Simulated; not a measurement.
CHFSn at 4 levels of theory: results, times and hardware

CHFSn (SMILES F[CH]=[Sn]) has 4 atoms, and is taken here as neutral and with spin multiplicity 3, which need not be its ground state. A run at the CCSD(T)/def2-TZVPP level (126 basis functions) finished in 2.6 min, on 1 thread of an AMD EPYC 7R43 (Zen 3). Every run below took under five minutes.

Neighbour distances: Sn–C 2.20 Å, C–F 1.34 Å, C–H 1.09 Å. Single points, computed with an electronic-structure code. Settings: unrestricted. Each one ran with 1 thread of an AMD EPYC 7R43 (Zen 3).

Method     Basis                    Energy (hartree)  Wall time  Notes
r²SCAN-D4  def2-SVP (59 functions)  −352.65546        3.9 s      no search from other starts; core potential
HF         STO-3G (38 functions)    −6099.20818       6.0 s

No cost ratio is given, since the runs differ in settings. A busy host probably lengthened the run of HF/STO-3G.

Another geometry was used too. Neighbour distances: Sn–C 2.18 Å, C–F 1.33 Å, C–H 1.11 Å. Single point, computed with an electronic-structure code. Settings: def2-TZVPP (126 functions); unrestricted; core potential. CCSD(T) (6 frozen orbitals) took 2.6 min on 1 thread of an AMD EPYC 7R43 (Zen 3). Result: energy −351.92918 hartree, correlation energy −0.70188 hartree.

Another geometry was used too. Neighbour distances: Sn–C 2.05 Å, C–F 1.34 Å, C–H 1.11 Å. Single point, run with an electronic-structure code. Settings: def2-TZVPD (142 functions); unrestricted; core potential. PBE0 took 7.5 s on 1 thread of an AMD EPYC 7R43 (Zen 3). Result: energy −352.67528 hartree.

The CCSD(T)/def2-TZVPP run was launched with:
    dft run input.yaml --threads 1 --pin off --max-ram 2610MiB --events-out events.jsonl --progress --plain --runs-dir runs

Each time is the wall time of a single run on a host shared with other jobs, which makes it rough. The program was a development build of December 2026, and later builds may differ in speed. Unless noted, its times include a search for a lower state from other starts. The results hold for the settings shown, and need not be converged.
